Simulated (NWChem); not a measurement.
# How long does M06-2X take for AlAsH5F?

AlAsH5F (SMILES [F][AlH2-][AsH3+]) has 8 atoms, and is taken here as neutral and with spin multiplicity 1. A run at the M06-2X/def2-SVPD level (125 basis functions) needed 1.9 min in NWChem, on 1 thread of an Intel Xeon Platinum 8175M (Skylake). Every run below took under five minutes.

Neighbour distances: Al–As 2.65 Å, Al–F 1.65 Å, As–H 1.49 to 1.51 Å, Al–H 1.55 Å. Single points with forces, computed with NWChem 7.3.0. Hardware for each run: 1 thread of an Intel Xeon Platinum 8175M (Skylake).
- HF (3-21G, 54 functions): 11 s; energy −2565.82790 hartree, dipole 4.10 D
- B3LYP (6-31G*): 79 s; energy −2580.94145 hartree
- M06-2X (def2-SVPD, 125 functions): 1.9 min; energy −2580.71785 hartree, dipole 3.97 D

No ratio to HF/3-21G is drawn for B3LYP/6-31G* or M06-2X/def2-SVPD, since the runs differ in settings.

The M06-2X/def2-SVPD run was launched with `nwchem nw.nw > nw.out`.

Times are wall-clock times, each measured once on a shared host, where other jobs can slow it. Results belong to these settings; their convergence is not shown here.
